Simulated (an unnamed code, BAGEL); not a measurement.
# The cost of calculations on C4H2N

C4H2N (SMILES C#CC=C=[N-]) has 7 atoms, and is taken here with a charge of −1 and with spin multiplicity 3, which need not be its ground state. A run at the r²SCAN-D4/def2-SVPD level (116 basis functions) finished in 4.2 s in the unnamed code, on 2 threads of an Arm Neoverse V1.

Neighbour distances: C–N 1.17 Å, C–C 1.22 to 1.38 Å, C–H 1.06 to 1.09 Å. Single point, computed with the unnamed code. Settings: def2-SVPD (116 functions); unrestricted; no search from other starts. r²SCAN-D4 took 4.2 s on 2 threads of an Arm Neoverse V1. Result: energy −207.92473 hartree.

Another geometry was used too. Neighbour distances: C–N 1.17 Å, C–C 1.21 to 1.38 Å, C–H 1.05 to 1.09 Å. Single point, run with BAGEL 1.2.2. Settings: def2-SVP (80 functions); restricted open-shell; density fitting with qzvpp-jkfit. HF took 7.5 s on 1 thread of an Arm Neoverse V1. Result: energy −206.67988 hartree.

The r²SCAN-D4/def2-SVPD run was launched with `dft run input.yaml --threads 2 --pin off --max-ram 4350MiB --events-out events.jsonl --progress --plain --runs-dir runs`.

Each time is the wall time of a single run on a host shared with other jobs, which makes it rough. The times of the unnamed code are those of a development build of December 2026. Results belong to these settings; their convergence is not shown here.
